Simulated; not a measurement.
# Timings for CH2FSi: PBE, CCSD(T) and more

CH2FSi has 5 atoms, and is taken here as neutral and with spin multiplicity 2. A run at the CCSD(T)/def2-TZVPP level (132 basis functions) took 54 s, on 2 threads of an Arm Neoverse V1. Every run below took under a minute.

Neighbour distances: Si–C 1.71 Å, C–F 1.29 Å, Si–H 1.47 to 1.48 Å. The geometry need not be a minimum. Single points, computed with an electronic-structure code. Settings: def2-TZVPP (132 functions); unrestricted. Each one ran with 2 threads of an Arm Neoverse V1.

| Method | Energy (hartree) | Correlation energy (hartree) | Wall time | Notes |
| --- | --- | --- | --- | --- |
| PBE-D4 | −428.26947 | – | 2.8 s |  |
| r²SCAN-D4 | −428.47025 | – | 8.5 s |  |
| B3LYP-D4 | −428.58539 | – | 4.8 s |  |
| PBE0-D4 | −428.29243 | – | 4.2 s |  |
| ωB97M-V | −428.48844 | – | 15 s |  |
| CCSD(T) | −427.86865 | −0.53040 | 54 s | 7 frozen orbitals |

No ratio to PBE-D4 is drawn for the higher levels, because of different settings or searches for a lower state. ⟨S²⟩ of the unrestricted determinant reaches 1.34, against 0.75 for a pure spin state. The T1 diagnostic reaches 0.056, so coupled cluster is less dependable here than usual.

The CCSD(T) run was launched with `dft run in.yaml --threads 2 --pin off --events-out ev --progress --plain --max-ram 4352MiB`.

Each time is the wall time of a single run on a host shared with other jobs, which makes it rough. The program was a development build of December 2026, and later builds may differ in speed. Unless noted, its times include a search for a lower state from other starts. Results belong to these settings; their convergence is not shown here.
